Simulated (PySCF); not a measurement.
# The cost of calculations on C6H9FSSi

C6H9FSSi (SMILES CSC1=CC=C[SiH]1CF) has 18 atoms, and is taken here as neutral and with spin multiplicity 1. An NMR calculation at the mPW1PW91/6-31G* level (152 basis functions) finished in 21 s in PySCF, on 1 thread of an Arm Neoverse V1. Every run below took under a minute.

Neighbour distances include: C–S 1.74 to 1.82 Å, Si–C 1.87 to 1.91 Å, C–F 1.42 Å, C–C 1.36 to 1.46 Å. NMR calculation, computed with PySCF 2.14.0 (with in-house routines). Settings: 6-31G* (152 functions); density fitting. mPW1PW91 took 21 s on 1 thread of an Arm Neoverse V1. Result: mean C shielding 90.7 ppm, mean H shielding 27.87 ppm, HOMO–LUMO gap 4.34 eV.

The geometry is the same as above. Single point, computed with PySCF 2.14.0 (with in-house routines). Settings: pcseg-1 (179 functions); density fitting. OLYP took 30 s on 1 thread of an Arm Neoverse V1. Result: energy −1021.31318 hartree, HOMO–LUMO gap 2.55 eV, dipole 2.39 D.

Each time is the wall time of a single run on a host shared with other jobs, which makes it rough. Results belong to these settings; their convergence is not shown here.
